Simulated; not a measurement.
# The cost of calculations on CCaN

CCaN has 3 atoms, and is taken here with a charge of −1 and with spin multiplicity 1. A run at the CCSD(T)/def2-TZVPPD level (110 basis functions) finished in 9.3 s, on 1 thread of an Arm Neoverse V1. Every run below took under ten seconds.

Neighbour distances: Ca–C 2.47 Å, C–N 1.16 Å. Single points, computed with an electronic-structure code. Hardware for each run: 1 thread of an Arm Neoverse V1.

| Method | Basis | Energy (hartree) | Correlation energy (hartree) | HOMO–LUMO gap (eV) | Wall time | Notes |
| --- | --- | --- | --- | --- | --- | --- |
| PBE0 | def2-TZVPD (110 functions) | −770.21297 | – | 2.38 | 2.6 s | also forces |
| CCSD(T) | def2-TZVPPD (110 functions) | −769.73780 | −0.59467 | – | 9.3 s | 7 frozen orbitals |

No cost ratio is given, since the runs differ in settings. The highest filled level lies above zero in at least one run, where the extra charge is then held only by the finite basis.

Another geometry was used too. Neighbour distances: Ca–C 2.66 Å, C–N 1.19 Å. Single point, computed with an electronic-structure code. Settings: def2-SVPD (67 functions); no search from other starts. r²SCAN-D4 took 1.8 s on 1 thread of an Arm Neoverse V1. Result: energy −770.21051 hartree.

The CCSD(T)/def2-TZVPPD run was launched with `dft run input.yaml --threads 1 --pin off --max-ram 2610MiB --events-out events.jsonl --progress --plain --runs-dir runs`.

Each time is the wall time of a single run on a host shared with other jobs, which makes it rough. The times of the program are those of a development build of December 2026. Unless noted, its times include a search for a lower state from other starts. Results belong to these settings; their convergence is not shown here.
